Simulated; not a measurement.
# C4H6BF: results and run times by method

C4H6BF (SMILES CC1=CB(F)C1) has 12 atoms, and is taken here as neutral and with spin multiplicity 1. A run at the CCSD(T)/def2-TZVPP level (270 basis functions) finished in 4.0 min, on 4 threads of an Arm Neoverse V1. Every run below took under five minutes.

Neighbour distances: B–F 1.32 Å, C–C 1.36 to 1.53 Å, B–C 1.53 to 1.60 Å, C–H 1.08 to 1.10 Å. Single points, computed with an electronic-structure code. Hardware for each run: 4 threads of an Arm Neoverse V1.

| Method | Basis | Energy (hartree) | Correlation energy (hartree) | HOMO–LUMO gap (eV) | Dipole (D) | Wall time | Notes |
| --- | --- | --- | --- | --- | --- | --- | --- |
| PBE-D4 | def2-TZVPP (270 functions) | −280.52116 | – | 4.77 | 2.41 | 2.9 s | also forces |
| r²SCAN-D4 | def2-TZVPP (270 functions) | −280.70952 | – | 5.22 | 2.47 | 5.5 s | also forces |
| B3LYP-D4 | def2-TZVPP (270 functions) | −280.88595 | – | 6.44 | 2.46 | 4.9 s | also forces |
| PBE0-D4 | def2-TZVPP (270 functions) | −280.54851 | – | 6.89 | – | 3.0 s |  |
| ωB97X-V | def2-TZVPP (270 functions) | −280.77959 | – | 11.41 | – | 8.5 s |  |
| B2PLYP | def2-TZVPP (270 functions) | −280.63964 | – | – | – | 6.5 s | 6 frozen orbitals |
| MP2 | def2-QZVPP (522 functions) | −280.30110 | −1.06230 | – | – | 27 s | 6 frozen orbitals |
| CCSD(T) | def2-TZVPP (270 functions) | −280.29620 | −1.06966 | – | – | 4.0 min | 6 frozen orbitals |

At the same numerical settings on the same kind of machine, r²SCAN-D4/def2-TZVPP took about 1.9 times as long as PBE-D4/def2-TZVPP, and B3LYP-D4/def2-TZVPP about 1.7 times. No ratio to PBE-D4/def2-TZVPP is drawn for the other higher levels, since the runs differ in settings.

The CCSD(T)/def2-TZVPP run was launched with `dft run in.yaml --threads 4 --pin off --events-out ev --progress --plain --max-ram 10444MiB`.

Each time is the wall time of a single run on a shared host, where other jobs can slow it. The times of the program are those of a development build of December 2026. Unless noted, its times include a search for a lower state from other starts. The results hold for the settings shown, and need not be converged.
